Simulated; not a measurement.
# Timings for C6H8O2: r²SCAN, CCSD(T) and more

C6H8O2 (SMILES OCC1=C(O)CC=C1) has 16 atoms, and is taken here as neutral and with spin multiplicity 1. A run at the CCSD(T)/def2-SVP level (152 basis functions) took 1.7 min, on 2 threads of an Arm Neoverse V2.

Neighbour distances: C–O 1.34 to 1.44 Å, C–C 1.35 to 1.51 Å, O–H 0.97 to 0.98 Å, C–H 1.09 to 1.11 Å. Single points, computed with an electronic-structure code. Each run used 2 threads of an Arm Neoverse V2.

| Method | Basis | Energy (hartree) | Correlation energy (hartree) | Wall time | Notes |
| --- | --- | --- | --- | --- | --- |
| MP2 | def2-TZVPP (360 functions) | −383.14276 | −1.44862 | 25 s | 8 frozen orbitals |
| CCSD(T) | def2-SVP (152 functions) | −382.52807 | −1.26959 | 1.7 min | 8 frozen orbitals |

No cost ratio is given, since the runs differ in settings.

Another geometry was used too. Neighbour distances: C–O 1.35 to 1.42 Å, C–C 1.34 to 1.50 Å, O–H 0.96 to 0.97 Å, C–H 1.07 to 1.10 Å. Single point, run with an electronic-structure code. Settings: def2-SVP (152 functions); no search from other starts. r²SCAN-D4 took 4.2 s on 2 threads of an Arm Neoverse V2. Result: energy −383.36434 hartree, HOMO–LUMO gap 3.74 eV.

The CCSD(T)/def2-SVP run was launched with `dft run input.yaml --threads 2 --pin off --max-ram 5220MiB --events-out events.jsonl --progress --plain --runs-dir runs`.

Times are wall-clock times, each measured once on a host shared with other jobs, which makes it rough. The times of the program are those of a development build of December 2026. Unless noted, its times include a search for a lower state from other starts. Results belong to these settings; their convergence is not shown here.
